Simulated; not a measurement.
The cost of calculations on Si7PO16

The system is a supercell of composition Si7PO16 with a charge of −1 per cell. A run at the HSE06 level (24 atoms, 1×1×1 shifted k mesh) took 10 s, on 8 threads of an Arm Neoverse V2, building on an earlier run. Every run below took under a minute.

Cell: 24 atoms, edges of 8.726, 8.726 and 7.186 Å, angles of 65.7°, 65.7° and 48.6°, 15.27 Å³ per atom. Single points with forces, run with an electronic-structure code. Settings: a 1×1×1 shifted k mesh; no spin polarisation. Hardware for each run: 8 threads of an Arm Neoverse V2.

Method  Basis                         Gap (eV)  Largest force (eV/Å)  Wall time  Notes
PBE     PAW (an earlier set), 550 eV  3.47      0.005                 2.3 s
r²SCAN  PAW (an earlier set), 500 eV  3.82      0.514                 3.0 s
HSE06   PAW (an earlier set), 420 eV  4.72      0.730                 10 s       started from an earlier run; also populations and analysis of states

No ratio to PBE is drawn for r²SCAN or HSE06, since the runs differ in settings.

The HSE06 run was launched with:
    dft run input.yaml --threads 8 --pin off --max-ram 18841MiB --backend cpu --events-out ev --progress --plain --runs-dir out

Each time is the wall time of a single run on a host shared with other jobs, which makes it rough. The times of the program are those of a development build of December 2026. Gaps lie between the cell's highest filled and lowest empty level on the k mesh. The 1×1×1 mesh is coarse, and a denser one would cost more. Results belong to these settings; their convergence is not shown here.
